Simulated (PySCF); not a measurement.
# What BLYP and PBE0 cost for GdN3H9

GdN3H9 has 13 atoms, and is taken here with a charge of +3 and with spin multiplicity 1. A run at the PBE0 level (120 basis functions) needed 7.3 s in PySCF, on 2 threads of an Arm Neoverse V1, building on an earlier run.

Neighbour distances: Gd–N 2.44 Å, N–H 1.04 Å. Single points with forces, computed with PySCF 2.14.0. Settings: Gd lcecp-1-SVP with ECP53, N def2-SVP, H def2-SVP (120 functions); density fitting; 7 f electrons in the core, outside the multiplicity; started from an earlier run. Hardware for each run: 2 threads of an Arm Neoverse V1.
- BLYP: 7.9 s; energy −204.32941 hartree, HOMO–LUMO gap 5.42 eV
- BP86: 8.0 s; energy −204.48880 hartree, HOMO–LUMO gap 5.75 eV
- TPSS: 13 s; energy −204.46014 hartree, HOMO–LUMO gap 5.94 eV
- PBE0: 7.3 s; energy −204.23194 hartree, HOMO–LUMO gap 8.05 eV

No ratio to BLYP is drawn for TPSS or PBE0, because of a start from an earlier run.

The PBE0 run was launched with `OMP_NUM_THREADS=2 python run.py`.

Times are wall-clock times, each measured once on a shared host, where other jobs can slow it. Results belong to these settings; their convergence is not shown here.
